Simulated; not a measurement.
# The cost of calculations on C6H11ClO2

C6H11ClO2 (SMILES CC(=O)OC(C)(C)CCl) has 20 atoms, and is taken here as neutral and with spin multiplicity 1. A run at the PBE0-D4/def2-TZVP level (351 basis functions) finished in 8.7 s, on 4 threads of an Intel Xeon Platinum 8488C (Sapphire Rapids). Every run below took under ten seconds.

Neighbour distances: C–Cl 1.78 Å, C–O 1.20 to 1.44 Å, C–C 1.51 to 1.53 Å, C–H 1.09 Å. Single points, run with an electronic-structure code. Each one ran with 4 threads of an Intel Xeon Platinum 8488C (Sapphire Rapids).

| Method | Basis | Energy (hartree) | Wall time | Notes |
| --- | --- | --- | --- | --- |
| r²SCAN-D4 | def2-SVP (185 functions) | −845.26256 | 1.8 s | no search from other starts |
| HF | STO-3G (60 functions) | −833.12691 | 0.30 s |  |

No cost ratio is given, since the runs differ in settings.

Another geometry was used too. Neighbour distances: C–Cl 1.81 Å, C–O 1.21 to 1.46 Å, C–C 1.51 to 1.54 Å, C–H 1.09 to 1.10 Å. Single point, computed with an electronic-structure code. Settings: def2-TZVP (351 functions). PBE0-D4 took 8.7 s on 4 threads of an Intel Xeon Platinum 8488C (Sapphire Rapids). Result: energy −845.51579 hartree.

The PBE0-D4/def2-TZVP run was launched with `dft run input.yaml --threads 4 --pin off --max-ram 8700MiB --events-out events.jsonl --progress --plain --runs-dir runs`.

Each time is the wall time of a single run on a host shared with other jobs, which makes it rough. The program was a development build of December 2026, and later builds may differ in speed. Unless noted, its times include a search for a lower state from other starts. The results hold for the settings shown, and need not be converged.
